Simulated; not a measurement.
# Timings for NaBNH2: PBE, CCSD(T) and more

NaBNH2 has 5 atoms, and is taken here with a charge of −1 and with spin multiplicity 1. A run at the CCSD(T)/def2-TZVPPD level (143 basis functions) took 24 s, on 2 threads of an Arm Neoverse V1.

Neighbour distances include: Na–N 2.47 Å, Na–B 2.62 Å, B–N 1.31 Å, N–H 1.02 Å. Single points, computed with an electronic-structure code. Settings: def2-TZVPPD (143 functions). Hardware for each run: 2 threads of an Arm Neoverse V1.
- PBE-D4: 2.5 s; energy −242.89863 hartree
- r²SCAN-D4: 4.8 s; energy −243.03453 hartree
- B3LYP-D4: 4.0 s; energy −243.14360 hartree
- PBE0-D4: 2.5 s; energy −242.90952 hartree, HOMO–LUMO gap 1.23 eV
- ωB97M-V: 11 s; energy −243.05436 hartree
- CCSD(T) (3 frozen orbitals): 24 s; energy −242.68949 hartree, correlation energy −0.55745 hartree

On like hardware and at like settings, r²SCAN-D4 took about 2.0 times as long as PBE-D4, ωB97M-V about 4.5 times and CCSD(T) about 9.6 times. The highest filled level lies above zero in at least one run, where the extra charge is then held only by the finite basis. The T1 diagnostic reaches 0.052, so coupled cluster is less dependable here than usual.

The CCSD(T) run was launched with `dft run in.yaml --threads 2 --pin off --events-out ev --progress --plain --max-ram 4352MiB`.

Each time is the wall time of a single run on a host shared with other jobs, which makes it rough. The program was a development build of December 2026, and later builds may differ in speed. Unless noted, its times include a search for a lower state from other starts. The results hold for the settings shown, and need not be converged.
